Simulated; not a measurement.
# What PBE and CCSD(T) cost for C2H2NSi

C2H2NSi has 6 atoms, and is taken here as neutral and with spin multiplicity 2. A run at the CCSD(T)/def2-TZVPP level (163 basis functions) needed 96 s, on 2 threads of an Arm Neoverse V1. Every run below took under five minutes.

Neighbour distances: Si–C 1.80 to 1.90 Å, C–N 1.33 Å, C–C 1.33 Å, N–H 1.00 to 1.01 Å. Single points, computed with an electronic-structure code. Settings: def2-TZVPP (163 functions); unrestricted. Each one ran with 2 threads of an Arm Neoverse V1.

| Method | Energy (hartree) | Correlation energy (hartree) | Wall time | Notes |
| --- | --- | --- | --- | --- |
| PBE-D4 | −421.28167 | – | 3.0 s |  |
| r²SCAN-D4 | −421.48084 | – | 8.0 s |  |
| B3LYP-D4 | −421.60930 | – | 3.9 s |  |
| PBE0-D4 | −421.30761 | – | 3.9 s |  |
| ωB97M-V | −421.51807 | – | 14 s |  |
| CCSD(T) | −420.85181 | −0.64119 | 96 s | 8 frozen orbitals |

No ratio to PBE-D4 is drawn for the higher levels, because of different settings or searches for a lower state.

The CCSD(T) run was launched with `dft run in.yaml --threads 2 --pin off --events-out ev --progress --plain --max-ram 4352MiB`.

Times are wall-clock times, each measured once on a shared host, where other jobs can slow it. The times of the program are those of a development build of December 2026. Unless noted, its times include a search for a lower state from other starts. Results belong to these settings; their convergence is not shown here.
